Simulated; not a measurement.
# Timings for WH6ClF: r²SCAN and PBE0

WH6ClF has 9 atoms, and is taken here as neutral and with spin multiplicity 1. A geometry optimisation at the PBE0-D4/def2-SVP level (94 basis functions) took 18 s, on 2 threads of an Arm Neoverse V2. Every run below took under five minutes.

Neighbour distances at the start: W–Cl 2.38 Å, W–H 1.65 to 1.71 Å, F–H 0.93 Å. No bond of normal length joins WH5Cl and HF, which come within 2.57 Å. Geometry optimisation, run with an electronic-structure code. Settings: def2-SVP (94 functions); core potential. PBE0-D4 took 18 s on 2 threads of an Arm Neoverse V2. Result: energy −630.18094 hartree, dipole 0.52 D.

Neighbour distances at the start: W–Cl 2.33 Å, W–H 1.66 to 1.71 Å, F–H 0.93 Å. No bond of normal length joins WH5Cl and HF, which come within 1.86 Å. Geometry optimisation, computed with an electronic-structure code. Settings: def2-SVP (94 functions); core potential. r²SCAN took 95 s on 2 threads of an Arm Neoverse V2. Result: energy −630.43892 hartree, dipole 2.95 D.

The PBE0-D4 run was launched with `dft run input.yaml --threads 2 --pin off --max-ram 3072MiB --backend cpu --events-out ev --progress --plain --runs-dir out`.

Times are wall-clock times, each measured once on a host shared with other jobs, which makes it rough. The program was a development build of December 2026, and later builds may differ in speed. Unless noted, its times include a search for a lower state from other starts. The results hold for the settings shown, and need not be converged.
